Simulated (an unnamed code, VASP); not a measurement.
The cost of calculations on ZrCdO3

The system is a crystal of composition ZrCdO3. A relaxation of cell and atoms at the r²SCAN+rVV10 level (10 atoms, 6×6×6 k mesh) needed 50 s in the unnamed code, on 4 threads of an Intel Xeon 6975P-C (Granite Rapids).

Starting cell: 10 atoms, space group R3c, edges of 5.791 Å, angles of 57.2°, 12.84 Å³ per atom. Relaxation of cell and atoms, computed with the unnamed code. Further output: fields on a grid. Settings: plane waves to 500 eV with PAW; a 6×6×6 k mesh; no spin polarisation. r²SCAN+rVV10 took 50 s on 4 threads of an Intel Xeon 6975P-C (Granite Rapids). Result: relaxed volume 12.88 Å³/atom, gap 3.19 eV.

The cell is the same as at the start above. Single point with forces and stress, run with VASP 6.6.1. Settings: plane waves to 600 eV with PAW (Cd, O, Zr_sv); a 4×4×4 k mesh; no spin polarisation; PBEsol. Result: gap 2.61 eV, pressure 0.7 GPa, largest force 0.053 eV/Å.

The r²SCAN+rVV10 run was launched with:
    dft run input.yaml --threads 4 --pin off --max-ram 4608MiB --backend cpu --events-out ev --progress --plain --runs-dir out

Each time is the wall time of a single run on a shared host, where other jobs can slow it. The times of the unnamed code are those of a development build of December 2026. Gaps are read on the k mesh, which can miss the band edges. The results hold for the settings shown, and need not be converged.
